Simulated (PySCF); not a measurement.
# What BP86 and PBE0 cost for C4H3Se

C4H3Se (SMILES [c-]1ccc[se]1) has 8 atoms, and is taken here with a charge of −1 and with spin multiplicity 1. A run at the PBE0-D3(BJ)/ma-def2-TZVP level (210 basis functions) needed 10 s in PySCF, on 1 thread of an Intel Xeon at 2.8 GHz. Every run below took under a minute.

Neighbour distances: C–Se 1.88 to 1.90 Å, C–C 1.37 to 1.44 Å, C–H 1.09 to 1.10 Å. Single points, run with PySCF 2.14.0 (with in-house routines). Settings: ma-def2-TZVP (210 functions); density fitting. Each run used 1 thread of an Intel Xeon at 2.8 GHz.
- BP86-D3(BJ): 26 s; energy −2556.09077 hartree, HOMO–LUMO gap 2.67 eV
- PBE0-D3(BJ): 10 s; energy −2555.33184 hartree, HOMO–LUMO gap 3.97 eV

With matching settings and hardware, PBE0-D3(BJ) took about 0.40 times as long as BP86-D3(BJ). A ratio under one can come from fewer iterations or a quieter host. The highest filled level lies above zero in at least one run, where the extra charge is then held only by the finite basis.

Times are wall-clock times, each measured once on a shared host, where other jobs can slow it. The results hold for the settings shown, and need not be converged.
